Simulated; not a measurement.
# Timings for Ga2BSiH2F: HF and r²SCAN

Ga2BSiH2F has 7 atoms, and is taken here as neutral and with spin multiplicity 1. A run at the r²SCAN-D4/def2-SVP level (120 basis functions) took 2.6 s, on 2 threads of an Intel Xeon Platinum 8259CL (Cascade Lake). Every run below took under ten seconds.

Neighbour distances include: Ga–Si 2.70 Å, Ga–F 2.19 Å, B–Si 1.85 Å, Si–H 1.53 Å. No bond of normal length joins GaBSiH2F and Ga, which come within 2.27 Å. Single points, run with an electronic-structure code. Each run used 2 threads of an Intel Xeon Platinum 8259CL (Cascade Lake).
- r²SCAN-D4 (def2-SVP, 120 functions; no search from other starts): 2.6 s; energy −4264.26919 hartree, HOMO–LUMO gap 1.57 eV
- HF (STO-3G, 57 functions): 7.5 s; energy −4210.68442 hartree

No ratio is drawn from the two times, since the runs differ in settings.

The r²SCAN-D4/def2-SVP run was launched with `dft run input.yaml --threads 2 --pin off --max-ram 4350MiB --events-out events.jsonl --progress --plain --runs-dir runs`.

Times are wall-clock times, each measured once on a shared host, where other jobs can slow it. The times of the program are those of a development build of December 2026. Unless noted, its times include a search for a lower state from other starts. Results belong to these settings; their convergence is not shown here.
